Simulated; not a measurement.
# What PBE and PBE0 cost for Li4H

Li4H has 5 atoms, and is taken here as neutral and with spin multiplicity 2. A run at the PBE0-D4/def2-TZVP level (62 basis functions) finished in 2.8 s, on 4 threads of an Arm Neoverse V2.

Neighbour distances: Li–Li 2.63 to 2.64 Å, Li–H 1.80 Å. No bond of normal length joins Li3H and Li, which come within 3.22 Å. Single points, computed with an electronic-structure code. Settings: def2-TZVP (62 functions); unrestricted. Hardware for each run: 4 threads of an Arm Neoverse V2.

| Method | Energy (hartree) | Wall time | Notes |
| --- | --- | --- | --- |
| PBE-D4 | −30.54355 | 0.90 s | no search from other starts; started from an earlier run |
| r²SCAN-D4 | −30.61477 | 1.8 s | no search from other starts; started from an earlier run |
| PBE0-D4 | −30.56152 | 2.8 s |  |

No ratio to PBE-D4 is drawn for r²SCAN-D4 or PBE0-D4, because of different settings or a start from an earlier run. ⟨S²⟩ of the unrestricted determinant reaches 1.05, against 0.75 for a pure spin state.

The PBE0-D4 run was launched with `dft run in.yaml --threads 4 --pin off --events-out ev --progress --plain --max-ram 3916MiB`.

Each time is the wall time of a single run on a shared host, where other jobs can slow it. The program was a development build of December 2026, and later builds may differ in speed. Unless noted, its times include a search for a lower state from other starts. The results hold for the settings shown, and need not be converged.
